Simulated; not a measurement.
# How long does PBE0 take for PNHO?

PNHO (SMILES N#[P+]O) has 4 atoms, and is taken here with a charge of +1 and with spin multiplicity 1. A run at the PBE0/def2-TZVPD level (129 basis functions) needed 5.4 s, on 2 threads of an AMD EPYC (Zen 3). Every run below took under ten seconds.

Neighbour distances: P–O 1.52 Å, P–N 1.46 Å, O–H 0.97 Å. Single points, run with an electronic-structure code. Each run used 1 thread of an Intel Xeon at 2.5 GHz (Skylake/Cascade Lake).

| Method | Basis | Energy (hartree) | Wall time | Notes |
| --- | --- | --- | --- | --- |
| r²SCAN-D4 | def2-SVP (51 functions) | −471.17670 | 1.5 s | no search from other starts |
| HF | STO-3G (20 functions) | −464.63457 | 0.27 s |  |

No cost ratio is given, since the runs differ in settings.

Another geometry was used too. Neighbour distances: P–O 1.62 Å, P–N 1.56 Å, O–H 0.97 Å. Single point, computed with an electronic-structure code. Settings: def2-TZVPD (129 functions). PBE0 took 5.4 s on 2 threads of an AMD EPYC (Zen 3). Result: energy −471.25761 hartree.

The PBE0/def2-TZVPD run was launched with `dft run input.yaml --threads 2 --pin off --max-ram 4350MiB --events-out events.jsonl --progress --plain --runs-dir runs`.

Times are wall-clock times, each measured once on a shared host, where other jobs can slow it. The program was a development build of December 2026, and later builds may differ in speed. Unless noted, its times include a search for a lower state from other starts. The results hold for the settings shown, and need not be converged.
